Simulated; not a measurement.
# How long does CCSD(T) take for CH8AlClSi?

CH8AlClSi has 12 atoms, and is taken here as neutral and with spin multiplicity 1. A run at the CCSD(T)/def2-TZVPP level (269 basis functions) needed 2.0 min, on 4 threads of an Arm Neoverse V2. Every run below took under five minutes.

Neighbour distances include: Al–Cl 2.13 Å, Al–C 1.94 Å, Si–H 1.48 to 1.51 Å, Al–H 1.58 Å. No bond of normal length joins CH4AlCl and SiH4, which come within 2.04 Å. Single points, computed with an electronic-structure code. Each run used 4 threads of an Arm Neoverse V2.

| Method | Basis | Energy (hartree) | Correlation energy (hartree) | HOMO–LUMO gap (eV) | Wall time | Notes |
| --- | --- | --- | --- | --- | --- | --- |
| LDA | def2-TZVPP (269 functions) | −1030.99055 | – | – | 1.3 s |  |
| PBE-D4 | def2-TZVPP (269 functions) | −1034.59684 | – | – | 2.1 s |  |
| B97M-V | def2-TZVPP (269 functions) | −1034.89714 | – | – | 10 s |  |
| r²SCAN-D4 | def2-TZVPP (269 functions) | −1035.03094 | – | – | 4.5 s |  |
| HF | STO-3G (40 functions) | −1021.34483 | – | – | 0.10 s |  |
| B3LYP-D4 | def2-TZVPP (269 functions) | −1035.22851 | – | – | 2.9 s |  |
| PBE0-D4 | def2-TZVPP (269 functions) | −1034.70198 | – | 7.16 | 3.6 s |  |
| ωB97M-V | def2-TZVPP (269 functions) | −1035.03637 | – | – | 9.0 s |  |
| B2PLYP | def2-TZVPP (269 functions) | −1034.72729 | – | – | 5.5 s | 16 frozen orbitals |
| MP2 | def2-QZVPP (507 functions) | −1033.66323 | −0.64767 | – | 22 s | 16 frozen orbitals |
| RPA@PBE | def2-TZVPP (269 functions) | −1034.03299 | −1.10340 | – | 5.5 s | 16 frozen orbitals |
| CCSD(T) | def2-TZVPP (269 functions) | −1033.67701 | −0.69277 | – | 2.0 min | 16 frozen orbitals |

With matching settings and hardware, B2PLYP/def2-TZVPP took about 2.6 times as long as PBE-D4/def2-TZVPP, RPA@PBE/def2-TZVPP about 2.6 times and CCSD(T)/def2-TZVPP about 56 times. No ratio to PBE-D4/def2-TZVPP is drawn for MP2/def2-QZVPP, since the runs differ in settings.

The CCSD(T)/def2-TZVPP run was launched with `dft run in.yaml --threads 4 --pin off --events-out ev --progress --plain --max-ram 9574MiB`.

Times are wall-clock times, each measured once on a shared host, where other jobs can slow it. The program was a development build of December 2026, and later builds may differ in speed. Unless noted, its times include a search for a lower state from other starts. Results belong to these settings; their convergence is not shown here.
